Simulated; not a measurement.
# How long does PBE0 take for AlH3OF2?

AlH3OF2 has 7 atoms, and is taken here as neutral and with spin multiplicity 1. A geometry optimisation at the PBE0-D4/def2-SVP level (75 basis functions) took 15 s, on 2 threads of an Arm Neoverse V1. Every run below took under a minute.

Neighbour distances at the start: Al–F 1.66 to 1.68 Å, Al–H 1.57 Å, O–H 0.96 to 0.98 Å. No bond of normal length joins AlHF2 and H2O, which come within 2.12 Å. Geometry optimisation, run with an electronic-structure code. Settings: def2-SVP (75 functions). PBE0-D4 took 15 s on 2 threads of an Arm Neoverse V1. Result: energy −518.63961 hartree, dipole 5.29 D.

Neighbour distances at the start: Al–F 1.66 Å, Al–H 1.57 Å, O–H 0.97 to 0.99 Å. No bond of normal length joins AlHF2 and H2O, which come within 1.87 Å. Geometry optimisation, computed with an electronic-structure code. Settings: def2-SVP (75 functions). r²SCAN-D4 took 19 s on 2 threads of an Intel Xeon Platinum 8488C (Sapphire Rapids). Result: energy −518.87815 hartree, dipole 5.32 D.

The PBE0-D4 run was launched with `dft run input.yaml --threads 2 --pin off --max-ram 3072MiB --backend cpu --events-out ev --progress --plain --runs-dir out`.

Each time is the wall time of a single run on a host shared with other jobs, which makes it rough. The times of the program are those of a development build of December 2026. Unless noted, its times include a search for a lower state from other starts. Results belong to these settings; their convergence is not shown here.
